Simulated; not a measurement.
# CH3AlOSi: results and run times by method

CH3AlOSi has 7 atoms, and is taken here as neutral and with spin multiplicity 1. A run at the r²SCAN-D4/def2-SVP level (79 basis functions) took 1.4 s, on 2 threads of an Arm Neoverse V1. Every run below took under ten seconds.

Neighbour distances include: Si–O 1.65 Å, Al–O 1.67 Å, Al–C 1.89 Å, Si–H 1.50 Å. Single points, computed with an electronic-structure code. Each run used 2 threads of an Arm Neoverse V1.
- r²SCAN-D4 (def2-SVP, 79 functions; no search from other starts): 1.4 s; energy −646.61758 hartree
- HF (STO-3G, 31 functions): 0.12 s; energy −637.46245 hartree

No ratio is drawn from the two times, since the runs differ in settings.

The r²SCAN-D4/def2-SVP run was launched with `dft run input.yaml --threads 2 --pin off --max-ram 4350MiB --events-out events.jsonl --progress --plain --runs-dir runs`.

Each time is the wall time of a single run on a host shared with other jobs, which makes it rough. The program was a development build of December 2026, and later builds may differ in speed. Unless noted, its times include a search for a lower state from other starts. The results hold for the settings shown, and need not be converged.
